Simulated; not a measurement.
# CBCl at 11 levels of theory: results, times and hardware

CBCl has 3 atoms, and is taken here with a charge of +1 and with spin multiplicity 2. A run at the CCSDT(Q)/cc-pVDZ level (46 basis functions) finished in 2.1 min, on 1 thread of an Intel Xeon at 2.5 GHz. Every run below took under five minutes.

Neighbour distances: B–Cl 1.67 Å, B–C 1.46 Å. Single points, run with an electronic-structure code. Settings: cc-pVDZ (46 functions). Hardware for each run: 1 thread of an Intel Xeon at 2.5 GHz.

| Method | Energy (hartree) | Correlation energy (hartree) | Wall time | Notes |
| --- | --- | --- | --- | --- |
| PBE | −522.34887 | – | 19 s | unrestricted |
| B97M-V | −522.52532 | – | 48 s | unrestricted |
| r²SCAN | −522.56212 | – | 37 s | unrestricted; also forces |
| HF | −521.60184 | – | 15 s | unrestricted |
| B3LYP | −522.64381 | – | 15 s | unrestricted |
| PBE0 | −522.39169 | – | 14 s | unrestricted; also forces |
| ωB97M-V | −522.57884 | – | 35 s | unrestricted; also forces |
| PBE-QIDH | −522.25909 | – | 22 s | 7 frozen orbitals; unrestricted |
| RPA@PBE | −522.03389 | −0.46720 | 27 s | 7 frozen orbitals; unrestricted |
| CCSD(T) | −521.89039 | −0.31548 | 59 s | 7 frozen orbitals; restricted open-shell; also forces |
| CCSDT(Q) | −521.89291 | −0.31800 | 2.1 min | 7 frozen orbitals; restricted open-shell |

No ratio to PBE is drawn for the higher levels, because of different settings or searches for a lower state. ⟨S²⟩ of the unrestricted determinant reaches 1.56, against 0.75 for a pure spin state. CCSDT(Q) lies 2.52 millihartree below CCSD(T). A busy host probably lengthened several of these runs.

The CCSDT(Q) run was launched with `dft run in.yaml --threads 1 --pin off --events-out ev --progress --plain --max-ram 2393MiB`.

Times are wall-clock times, each measured once on a host shared with other jobs, which makes it rough. The times of the program are those of a development build of December 2026. Unless noted, its times include a search for a lower state from other starts. The results hold for the settings shown, and need not be converged.
